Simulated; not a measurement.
TiNH4F3 at 2 levels of theory: results, times and hardware

TiNH4F3 has 9 atoms, and is taken here as neutral and with spin multiplicity 1. A geometry optimisation at the PBE0-D4/def2-SVP level (107 basis functions) needed 46 s, on 2 threads of an Intel Xeon 6975P-C (Granite Rapids). Every run below took under a minute.

Neighbour distances at the start: Ti–F 1.73 to 1.74 Å, Ti–N 1.98 Å, N–H 1.02 Å, H–H 0.72 Å. No bond of normal length joins TiNH2F3 and H2, which come within 2.09 Å. Geometry optimisation, computed with an electronic-structure code. Settings: def2-SVP (107 functions). PBE0-D4 took 46 s on 2 threads of an Intel Xeon 6975P-C (Granite Rapids). Result: energy −1205.43631 hartree, dipole 2.88 D.

Neighbour distances at the start: Ti–F 1.77 to 1.78 Å, Ti–N 2.00 Å, N–H 1.02 Å, H–H 0.71 Å. No bond of normal length joins TiNH2F3 and H2, which come within 2.11 Å. Geometry optimisation, computed with an electronic-structure code. Settings: def2-mTZVP (121 functions). PBE took 30 s on 4 threads of an Arm Neoverse V2. Result: energy −1205.97058 hartree, dipole 2.96 D.

The PBE0-D4/def2-SVP run was launched with:
    dft run input.yaml --threads 2 --pin off --max-ram 3072MiB --backend cpu --events-out ev --progress --plain --runs-dir out

Each time is the wall time of a single run on a host shared with other jobs, which makes it rough. The program was a development build of December 2026, and later builds may differ in speed. Unless noted, its times include a search for a lower state from other starts. The results hold for the settings shown, and need not be converged.
